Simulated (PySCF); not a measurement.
# The cost of calculations on TaH2OF5

TaH2OF5 has 9 atoms, and is taken here as neutral and with spin multiplicity 1. A run at the CCSD(T)/def2-SVP level (126 basis functions) took 4.8 min in PySCF, on 2 threads of an Intel Xeon 6975P-C (Granite Rapids). Every run below took under five minutes.

Neighbour distances: Ta–F 1.85 to 1.89 Å, Ta–O 2.27 Å, O–H 0.96 Å. Single points, run with PySCF 2.14.0. Settings: density fitting; core potential. Each one ran with 2 threads of an Intel Xeon 6975P-C (Granite Rapids).

| Method | Basis | Energy (hartree) | Correlation energy (hartree) | HOMO–LUMO gap (eV) | Dipole (D) | Wall time | Notes |
| --- | --- | --- | --- | --- | --- | --- | --- |
| PBE-D4 | def2-TZVPP (270 functions) | −632.82023 | – | 6.66 | 4.23 | 20 s |  |
| SVWN5 | def2-TZVPP (270 functions) | −629.54924 | – | 6.65 | 4.33 | 15 s |  |
| r²SCAN-D4 | def2-TZVPP (270 functions) | −633.13458 | – | 7.28 | 4.31 | 32 s |  |
| B3LYP-D4 | def2-TZVPP (270 functions) | −633.35740 | – | 8.96 | 4.33 | 13 s |  |
| PBE0-D4 | def2-TZVPP (270 functions) | −632.75918 | – | 9.54 | 4.35 | 13 s |  |
| ωB97M-V | def2-TZVPP (270 functions) | −633.10289 | – | 14.35 | 4.35 | 80 s |  |
| B2PLYP | def2-TZVPP (270 functions) | −632.90486 | – | – | – | 17 s | 7 frozen orbitals |
| MP2 | def2-TZVPP (270 functions) | −632.15207 | −1.88538 | – | – | 6.6 s | 7 frozen orbitals |
| CCSD(T) | def2-SVP (126 functions) | −630.94906 | −1.44297 | – | – | 4.8 min | 7 frozen orbitals |

With matching settings and hardware, r²SCAN-D4/def2-TZVPP took about 1.6 times as long as PBE-D4/def2-TZVPP. No ratio to PBE-D4/def2-TZVPP is drawn for the other higher levels, because of different settings or possibly different loads on the hosts.

The CCSD(T)/def2-SVP run was launched with `python input.py`.

Times are wall-clock times, each measured once on a host shared with other jobs, which makes it rough. Results belong to these settings; their convergence is not shown here.
